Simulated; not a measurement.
C5H5BO2: results and run times by method

C5H5BO2 (SMILES Bc1ccoc1C=O) has 13 atoms, and is taken here as neutral and with spin multiplicity 1. A run at the CCSD(T)/def2-SVP level (137 basis functions) needed 76 s, on 2 threads of an Intel Xeon at 2.5 GHz (Skylake/Cascade Lake). Every run below took under five minutes.

Neighbour distances include: C–O 1.21 to 1.35 Å, C–C 1.36 to 1.47 Å, B–C 1.53 Å, C–H 1.09 to 1.11 Å. Single points, run with an electronic-structure code. Each run used 2 threads of an Intel Xeon at 2.5 GHz (Skylake/Cascade Lake).

Method   Basis                       Energy (hartree)  Correlation energy (hartree)  Wall time  Notes
MP2      def2-TZVPP (318 functions)  −368.08706        −1.33371                      33 s       8 frozen orbitals
CCSD(T)  def2-SVP (137 functions)    −367.50053        −1.16850                      76 s       8 frozen orbitals

No cost ratio is given, since the runs differ in settings.

Another geometry was used too. Neighbour distances include: C–O 1.20 to 1.35 Å, C–C 1.36 to 1.45 Å, B–C 1.54 Å, C–H 1.07 to 1.11 Å. Single point, run with an electronic-structure code. Settings: def2-SVP (137 functions); no search from other starts. r²SCAN-D4 took 13 s on 2 threads of an Intel Xeon at 2.5 GHz (Skylake/Cascade Lake). Result: energy −368.30803 hartree, HOMO–LUMO gap 2.83 eV.

The CCSD(T)/def2-SVP run was launched with:
    dft run input.yaml --threads 2 --pin off --max-ram 5220MiB --events-out events.jsonl --progress --plain --runs-dir runs

Each time is the wall time of a single run on a host shared with other jobs, which makes it rough. The times of the program are those of a development build of December 2026. Unless noted, its times include a search for a lower state from other starts. Results belong to these settings; their convergence is not shown here.
